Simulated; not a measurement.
CuH6O3Br: results and run times by method

CuH6O3Br has 11 atoms, and is taken here with a charge of +2 and with spin multiplicity 1. A run at the PBE0-D4/def2-TZVP level (222 basis functions) needed 4.1 s, on 4 threads of an Intel Xeon at 2.6 GHz. Every run below took under ten seconds.

Neighbour distances: Cu–Br 2.31 Å, Cu–O 2.00 to 2.02 Å, O–H 0.97 Å. Single points, computed with an electronic-structure code. Settings: def2-TZVP (222 functions); no search from other starts. Hardware for each run: 4 threads of an Intel Xeon at 2.6 GHz.

Method    Energy (hartree)  HOMO–LUMO gap (eV)  Wall time  Notes
PBE-D4    −4442.52312       –                   2.8 s      started from an earlier run
BHLYP-D4  −4443.16604       4.08                4.9 s      started from an earlier run
PBE0-D4   −4442.58414       1.86                4.1 s

No ratio to PBE-D4 is drawn for BHLYP-D4 or PBE0-D4, because of different settings or a start from an earlier run.

The PBE0-D4 run was launched with:
    dft run in.yaml --threads 4 --pin off --events-out ev --progress --plain --max-ram 4787MiB

Each time is the wall time of a single run on a host shared with other jobs, which makes it rough. The program was a development build of December 2026, and later builds may differ in speed. Results belong to these settings; their convergence is not shown here.
